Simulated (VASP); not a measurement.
# Timings for MgCo: PBE and r²SCAN

The system is a periodic cell of composition MgCo. A run at the r²SCAN level (2 atoms, 13×13×13 k mesh) needed 67 min in VASP, with 1 MPI rank on an AMD EPYC (Zen 5).

Cell: 2 atoms, edges of 3.434 Å, angles of 60°, 14.31 Å³ per atom. Single points with forces, stress and populations, computed with VASP 6.6.1. Settings: spin-polarised.

| Method | Basis | k mesh | Gap (eV) | Pressure (GPa) | Largest force (eV/Å) | Net moment (μB) | Wall time | Hardware | Notes |
| --- | --- | --- | --- | --- | --- | --- | --- | --- | --- |
| PBE | PAW (Co, Mg), 600 eV | 9×9×9 | none | 12.0 | 0.373 | 1.06 | 3.4 min | 1 MPI rank, Intel Xeon |  |
| r²SCAN | PAW (Co, Mg), 660 eV | 13×13×13 | none | 11.8 | 0.385 | 1.50 | 67 min | 1 MPI rank, AMD EPYC (Zen 5) | also fields on a grid |

No cost ratio is given, since the runs differ in hardware and settings. The time of r²SCAN includes a first step with PBE, which took 13 min.

Each step of the r²SCAN run was launched with `mpirun -np 1 vasp_std > vasp.out`.

Each time is the wall time of a single run on a shared host, where other jobs can slow it. Results belong to these settings; their convergence is not shown here.
